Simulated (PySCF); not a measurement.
How long does PBE0 take for C6H4ClF?

C6H4ClF (SMILES Fc1ccccc1Cl) has 12 atoms, and is taken here as neutral and with spin multiplicity 1. An NMR calculation at the PBE0/pcSseg-2 level (351 basis functions) took 73 s in PySCF, on 2 threads of an AMD EPYC. Every run below took under five minutes.

Neighbour distances: C–Cl 1.72 Å, C–F 1.33 Å, C–C 1.38 to 1.39 Å, C–H 1.08 Å. NMR calculations, computed with PySCF 2.14.0 (with in-house routines). Settings: pcSseg-2 (351 functions); density fitting. Hardware for each run: 2 threads of an AMD EPYC.

Method   Mean C shielding (ppm)  Mean H shielding (ppm)  HOMO–LUMO gap (eV)  Wall time  Notes
KT3      53.5                    24.45                   4.59                1.7 min
B97-2    47.4                    24.23                   6.17                66 s
PBE0     45.3                    24.05                   6.44                73 s       also field gradients
ωB97X-D  43.8                    24.13                   9.92                95 s

At the same numerical settings on the same kind of machine, ωB97X-D took about as long as KT3. No ratio to KT3 is drawn for PBE0, since the runs differ in settings.

Each time is the wall time of a single run on a shared host, where other jobs can slow it. The results hold for the settings shown, and need not be converged.
